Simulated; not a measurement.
# How long does r²SCAN take for YbPdGa2?

The system is a crystal of composition YbPdGa2. A relaxation of cell and atoms at the r²SCAN level (8 atoms, 8×8×6 k mesh) took 3.3 min, on 8 threads of an Arm Neoverse V1. Every run below took under five minutes.

Starting cell: 8 atoms, space group Cmcm, edges of 5.428, 5.428 and 6.907 Å, angles of 90°, 90° and 131.6°, 19.02 Å³ per atom. Relaxations of cell and atoms, computed with an electronic-structure code. Settings: an 8×8×6 k mesh; no spin polarisation.

| Method | Basis | Relaxed volume (Å³/atom) | Gap (eV) | Wall time | Hardware | Notes |
| --- | --- | --- | --- | --- | --- | --- |
| PBE | PAW, 420 eV | 18.94 | none | 55 s | 8 threads, Arm Neoverse V2 |  |
| PBEsol | PAW, 420 eV | 17.91 | none | 23 s | 8 threads, AMD EPYC 9R45 (Zen 5) |  |
| r²SCAN | PAW, 500 eV | 18.33 | none | 3.3 min | 8 threads, Arm Neoverse V1 | also fields on a grid |

No ratio to PBE is drawn for r²SCAN, since the runs differ in hardware and settings.

The r²SCAN run was launched with `dft run input.yaml --threads 8 --pin off --max-ram 14336MiB --backend cpu --events-out ev --progress --plain --runs-dir out`.

Times are wall-clock times, each measured once on a shared host, where other jobs can slow it. The times of the program are those of a development build of December 2026. The results hold for the settings shown, and need not be converged.
